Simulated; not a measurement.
# How long does PBE0 take for Ge14H24?

Ge14H24 has 38 atoms, and is taken here as neutral and with spin multiplicity 3, which need not be its ground state. A run at the PBE0-D4/def2-TZVP level (816 basis functions) needed 40 s, on one NVIDIA H100 GPU and 4 threads of an AMD EPYC 7R13 (Zen 3).

Neighbour distances: Ge–Ge 2.43 Å, Ge–H 1.54 to 1.55 Å. Single points, computed with an electronic-structure code. Settings: def2-TZVP (816 functions); unrestricted; no search from other starts; density fitting. Hardware for each run: one NVIDIA H100 GPU and 4 threads of an AMD EPYC 7R13 (Zen 3).
- PBE-D4 (started from an earlier run): 21 s; energy −29088.17036 hartree
- PBE0-D4: 40 s; energy −29088.94145 hartree

No ratio is drawn from the two times, since the runs differ in settings.

The PBE0-D4 run was launched with `dft run in.yaml --threads 4 --pin off --events-out ev --progress --plain --max-ram 66560MiB --backend cuda --devices 0, --max-vram 37GiB`.

Each time is the wall time of a single run on a host shared with other jobs, which makes it rough. Other jobs may have used the GPU too. The program was a development build of December 2026, and later builds may differ in speed. The results hold for the settings shown, and need not be converged.
